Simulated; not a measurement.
# How long does CCSD(T) take for HfSi3?

HfSi3 has 4 atoms, and is taken here with a charge of −1 and with spin multiplicity 2. A run at the CCSD(T)/def2-TZVPD level (172 basis functions) finished in 45 s, on 4 threads of an Arm Neoverse V1, building on an earlier run. Every run below took under a minute.

Neighbour distances: Hf–Si 2.59 to 2.95 Å, Si–Si 2.29 Å. Single points, computed with an electronic-structure code. Settings: def2-TZVPD (172 functions); unrestricted; no search from other starts; core potential; started from an earlier run. Hardware for each run: 4 threads of an Arm Neoverse V1.
- PBE-D4 (also forces): 5.5 s; energy −916.06089 hartree
- B97M-V: 16 s; energy −916.23992 hartree
- r²SCAN-D4: 26 s; energy −916.39438 hartree
- HSE06-D4: 15 s; energy −916.06335 hartree
- PBE0-D4: 20 s; energy −916.08180 hartree
- CCSD(T) (15 frozen orbitals): 45 s; energy −914.84959 hartree, correlation energy −0.68009 hartree

No ratio to PBE-D4 is drawn for the higher levels, since the runs differ in settings. ⟨S²⟩ of the unrestricted determinant reaches 2.14, against 0.75 for a pure spin state. The T1 diagnostic reaches 0.090, so coupled cluster is less dependable here than usual.

The CCSD(T) run was launched with `dft run in.yaml --threads 4 --pin off --events-out ev --progress --plain --max-ram 3916MiB`.

Each time is the wall time of a single run on a shared host, where other jobs can slow it. The program was a development build of December 2026, and later builds may differ in speed. The results hold for the settings shown, and need not be converged.
